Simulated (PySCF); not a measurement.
# The cost of calculations on C2H14N2OSi3

C2H14N2OSi3 (SMILES CN(C)[SiH2]N[SiH2]O[SiH3]) has 22 atoms, and is taken here as neutral and with spin multiplicity 1. A run at the B3LYP/def2-SVP level (194 basis functions) needed 41 s in PySCF, on 1 thread of an Intel Xeon at 2.5 GHz. Every run below took under five minutes.

Neighbour distances include: Si–O 1.61 Å, Si–N 1.71 to 1.73 Å, C–N 1.44 Å, Si–H 1.46 to 1.48 Å. NMR calculation, computed with PySCF 2.14.0 (with in-house routines). Settings: 6-31G* (152 functions); density fitting. ωB97X-D took 87 s on 1 thread of an Intel Xeon at 2.5 GHz. Result: mean C shielding 160.1 ppm, mean H shielding 28.71 ppm, HOMO–LUMO gap 10.52 eV.

The geometry is the same as above. Single point, run with PySCF 2.14.0 (with in-house routines). Settings: def2-SVP (194 functions); density fitting. B3LYP took 41 s on 1 thread of an Intel Xeon at 2.5 GHz. Result: energy −1137.55775 hartree, HOMO–LUMO gap 6.62 eV, dipole 1.09 D.

Times are wall-clock times, each measured once on a host shared with other jobs, which makes it rough. The results hold for the settings shown, and need not be converged.
